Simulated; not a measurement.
# How long does r²SCAN take for TiGeS3?

The system is a crystal of composition TiGeS3. A run at the r²SCAN level (5 atoms, 6×10×10 k mesh) finished in 73 s, on 1 thread of an Arm Neoverse V2. Every run below took under five minutes.

Cell: 5 atoms, space group Amm2, edges of 6.907, 4.613 and 4.613 Å, angles of 41.6°, 90° and 90°, 19.53 Å³ per atom. Single points with forces and stress, run with an electronic-structure code. Settings: a 6×10×10 k mesh; no spin polarisation. Each one ran with 1 thread of an Arm Neoverse V2.

| Method | Basis | Gap (eV) | Pressure (GPa) | Largest force (eV/Å) | Wall time | Notes |
| --- | --- | --- | --- | --- | --- | --- |
| PBE | PAW, 420 eV | none | 0.0 | 0.004 | 2.8 min | also bands on a path, DOS, Bader charges and populations |
| r²SCAN | PAW, 500 eV | none | −0.9 | 0.321 | 73 s |  |

No ratio is drawn from the two times, since the runs differ in settings.

The r²SCAN run was launched with `dft run input.yaml --threads 1 --pin off --max-ram 2560MiB --backend cpu --events-out ev --progress --plain --runs-dir out`.

Times are wall-clock times, each measured once on a host shared with other jobs, which makes it rough. The times of the program are those of a development build of December 2026. Results belong to these settings; their convergence is not shown here.
